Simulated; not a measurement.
# What r²SCAN and HSE06 cost for Si12C11As

The system is a supercell of composition Si12C11As with a charge of +1 per cell. A run at the HSE06 level (24 atoms, 1×1×1 shifted k mesh) finished in 6.5 s, on one NVIDIA H100 GPU and 4 threads of an AMD EPYC 7R13 (Zen 3). Every run below took under ten seconds.

Cell: 24 atoms, edges of 6.162, 6.162 and 9.242 Å, angles of 60°, 10.34 Å³ per atom. Single points with forces, populations and analysis of states, computed with an electronic-structure code. Settings: a 1×1×1 shifted k mesh; no spin polarisation; symmetry off.

| Method | Basis | Gap (eV) | Largest force (eV/Å) | Wall time | Hardware |
| --- | --- | --- | --- | --- | --- |
| r²SCAN | PAW, 500 eV | 2.13 | 0.355 | 6.2 s | 4 threads, AMD EPYC 7R13 (Zen 3) |
| HSE06 | PAW, 420 eV | – | 0.188 | 6.5 s | 1 × NVIDIA H100 + 4 threads, AMD EPYC 7R13 (Zen 3) |

No cost ratio is given, since the runs differ in hardware and settings. At one k point in this cell, the results of HSE06 may be off.

The HSE06 run was launched with `dft run in.yaml --threads 4 --pin off --max-ram 42750MiB --runs-dir r --events-out ev --progress --plain --backend cuda --devices 0, --max-vram 37GiB`.

Each time is the wall time of a single run on a shared host, where other jobs can slow it. Other jobs may have used the GPU too. The program was a development build of December 2026, and later builds may differ in speed. Gaps lie between the cell's highest filled and lowest empty level on the k mesh. The 1×1×1 mesh is coarse, and a denser one would cost more. The results hold for the settings shown, and need not be converged.
